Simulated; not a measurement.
The cost of calculations on C5H7BGe

C5H7BGe (SMILES C#CB(C)C#[C][GeH3]) has 14 atoms, and is taken here as neutral and with spin multiplicity 1. A run at the CCSD(T)/def2-SVP level (151 basis functions) finished in 35 s, on 4 threads of an Arm Neoverse V1. Every run below took under a minute.

Neighbour distances include: Ge–C 1.90 Å, C–C 1.22 to 1.23 Å, B–C 1.52 to 1.57 Å, Ge–H 1.53 Å. Single points, computed with an electronic-structure code. Each run used 4 threads of an Arm Neoverse V1.

Method   Basis                       Energy (hartree)  Correlation energy (hartree)  Wall time  Notes
MP2      def2-TZVPP (332 functions)  −2294.57705       −1.12309                      9.9 s      15 frozen orbitals
CCSD(T)  def2-SVP (151 functions)    −2293.98467       −1.03602                      35 s       15 frozen orbitals

No ratio is drawn from the two times, since the runs differ in settings.

Another geometry was used too. Neighbour distances include: Ge–C 1.89 Å, C–C 1.21 to 1.22 Å, B–C 1.51 to 1.58 Å, Ge–H 1.49 Å. Single point, computed with an electronic-structure code. Settings: def2-SVP (151 functions); no search from other starts. r²SCAN-D4 took 1.7 s on 4 threads of an Arm Neoverse V1. Result: energy −2295.91506 hartree.

The CCSD(T)/def2-SVP run was launched with:
    dft run input.yaml --threads 4 --pin off --max-ram 7830MiB --events-out events.jsonl --progress --plain --runs-dir runs

Each time is the wall time of a single run on a shared host, where other jobs can slow it. The times of the program are those of a development build of December 2026. Unless noted, its times include a search for a lower state from other starts. Results belong to these settings; their convergence is not shown here.
